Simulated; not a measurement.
# The cost of calculations on CH8AlNSi2

CH8AlNSi2 has 13 atoms, and is taken here as neutral and with spin multiplicity 1. A run at the CCSD(T)/def2-TZVPP level (300 basis functions) took 3.0 min, on 4 threads of an Arm Neoverse V2. Every run below took under five minutes.

Neighbour distances include: Si–Si 2.59 Å, Al–Si 2.47 Å, Si–N 1.73 to 1.75 Å, Si–C 1.88 to 1.90 Å. Single points, computed with an electronic-structure code. Each one ran with 4 threads of an Arm Neoverse V2.

| Method | Basis | Energy (hartree) | Correlation energy (hartree) | HOMO–LUMO gap (eV) | Dipole (D) | Wall time | Notes |
| --- | --- | --- | --- | --- | --- | --- | --- |
| PBE-D4 | def2-TZVPP (300 functions) | −918.61843 | – | 2.75 | 0.38 | 3.1 s | also forces |
| r²SCAN-D4 | def2-TZVPP (300 functions) | −919.04271 | – | 3.23 | 0.38 | 6.0 s | also forces |
| PBE0-D4 | def2-TZVPP (300 functions) | −918.71383 | – | 4.62 | – | 3.7 s |  |
| ωB97M-V | def2-TZVPP (300 functions) | −919.06599 | – | 8.26 | 0.40 | 15 s | also forces |
| ωB97X-V | def2-TZVPP (300 functions) | −919.02061 | – | 8.74 | – | 10 s |  |
| B2PLYP | def2-TZVPP (300 functions) | −918.73283 | – | – | – | 6.5 s | 17 frozen orbitals |
| MP2 | def2-QZVPP (564 functions) | −917.63777 | −0.74934 | – | – | 26 s | 17 frozen orbitals |
| CCSD(T) | def2-TZVPP (300 functions) | −917.64914 | −0.79052 | – | – | 3.0 min | 17 frozen orbitals |

With matching settings and hardware, r²SCAN-D4/def2-TZVPP took about 2.0 times as long as PBE-D4/def2-TZVPP, and ωB97M-V/def2-TZVPP about 4.9 times. No ratio to PBE-D4/def2-TZVPP is drawn for the other higher levels, since the runs differ in settings.

The CCSD(T)/def2-TZVPP run was launched with `dft run in.yaml --threads 4 --pin off --events-out ev --progress --plain --max-ram 10444MiB`.

Times are wall-clock times, each measured once on a host shared with other jobs, which makes it rough. The program was a development build of December 2026, and later builds may differ in speed. Unless noted, its times include a search for a lower state from other starts. The results hold for the settings shown, and need not be converged.
